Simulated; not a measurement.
# What HF and r²SCAN cost for GaAlGeH5F

GaAlGeH5F has 9 atoms, and is taken here as neutral and with spin multiplicity 1. A run at the r²SCAN-D4/def2-SVP level (121 basis functions) needed 1.9 s, on 2 threads of an Intel Xeon 6975P-C (Granite Rapids). Every run below took under ten seconds.

Neighbour distances include: Ga–Ge 2.51 Å, Al–F 1.73 Å, Ge–H 1.62 to 1.85 Å, Ga–H 1.69 Å. Single points, computed with an electronic-structure code. Each one ran with 2 threads of an Intel Xeon 6975P-C (Granite Rapids).
- r²SCAN-D4 (def2-SVP, 121 functions; no search from other starts): 1.9 s; energy −4346.42968 hartree, HOMO–LUMO gap 3.64 eV
- HF (STO-3G, 55 functions): 0.97 s; energy −4292.54421 hartree

No cost ratio is given, since the runs differ in settings.

The r²SCAN-D4/def2-SVP run was launched with `dft run input.yaml --threads 2 --pin off --max-ram 4350MiB --events-out events.jsonl --progress --plain --runs-dir runs`.

Times are wall-clock times, each measured once on a shared host, where other jobs can slow it. The program was a development build of December 2026, and later builds may differ in speed. Unless noted, its times include a search for a lower state from other starts. The results hold for the settings shown, and need not be converged.
